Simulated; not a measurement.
# C3H2Sn: results and run times by method

C3H2Sn (SMILES C#C[CH]=[Sn]) has 6 atoms, and is taken here as neutral and with spin multiplicity 1. A run at the CCSD(T)/def2-TZVP level (155 basis functions) took 84 s, on 1 thread of an Arm Neoverse V1. Every run below took under five minutes.

Neighbour distances: Sn–C 2.05 Å, C–C 1.21 to 1.40 Å, C–H 1.05 to 1.09 Å. Single points, run with an electronic-structure code. Hardware for each run: 1 thread of an Arm Neoverse V1.
- r²SCAN-D4 (def2-SVP, 78 functions; no search from other starts; core potential): 2.2 s; energy −329.61430 hartree
- HF (STO-3G, 44 functions): 0.58 s; energy −6076.47198 hartree

No ratio is drawn from the two times, since the runs differ in settings.

Another geometry was used too. Neighbour distances: Sn–C 2.05 Å, C–C 1.23 to 1.40 Å, C–H 1.07 to 1.10 Å. Single point, computed with an electronic-structure code. Settings: def2-TZVP (155 functions); core potential. CCSD(T) (7 frozen orbitals) took 84 s on 1 thread of an Arm Neoverse V1. Result: energy −328.83988 hartree, correlation energy −0.80572 hartree.

The CCSD(T)/def2-TZVP run was launched with `dft run input.yaml --threads 1 --pin off --max-ram 2610MiB --events-out events.jsonl --progress --plain --runs-dir runs`.

Each time is the wall time of a single run on a shared host, where other jobs can slow it. The times of the program are those of a development build of December 2026. Unless noted, its times include a search for a lower state from other starts. The results hold for the settings shown, and need not be converged.
